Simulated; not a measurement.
# C4H9NOSi: results and run times by method

C4H9NOSi (SMILES CO[SiH](C)CC#N) has 16 atoms, and is taken here as neutral and with spin multiplicity 1. A run at the CCSD(T)/def2-SVP level (147 basis functions) finished in 2.5 min, on 2 threads of an AMD EPYC (Zen 3). Every run below took under five minutes.

Neighbour distances include: Si–O 1.67 Å, Si–C 1.87 to 1.91 Å, C–O 1.41 Å, C–N 1.16 Å. Single points, run with an electronic-structure code. Each run used 2 threads of an AMD EPYC (Zen 3).
- MP2 (def2-TZVPP, 354 functions; 11 frozen orbitals): 55 s; energy −576.35031 hartree, correlation energy −1.21556 hartree
- CCSD(T) (def2-SVP, 147 functions; 11 frozen orbitals): 2.5 min; energy −575.77547 hartree, correlation energy −1.08049 hartree

No cost ratio is given, since the runs differ in settings.

Another geometry was used too. Neighbour distances include: Si–O 1.62 Å, Si–C 1.89 to 1.93 Å, C–O 1.40 Å, C–N 1.15 Å. Single point, computed with an electronic-structure code. Settings: def2-SVP (147 functions); no search from other starts. r²SCAN-D4 took 12 s on 2 threads of an AMD EPYC (Zen 3). Result: energy −576.83901 hartree, HOMO–LUMO gap 7.06 eV.

The CCSD(T)/def2-SVP run was launched with `dft run input.yaml --threads 2 --pin off --max-ram 5220MiB --events-out events.jsonl --progress --plain --runs-dir runs`.

Each time is the wall time of a single run on a host shared with other jobs, which makes it rough. The program was a development build of December 2026, and later builds may differ in speed. Unless noted, its times include a search for a lower state from other starts. The results hold for the settings shown, and need not be converged.
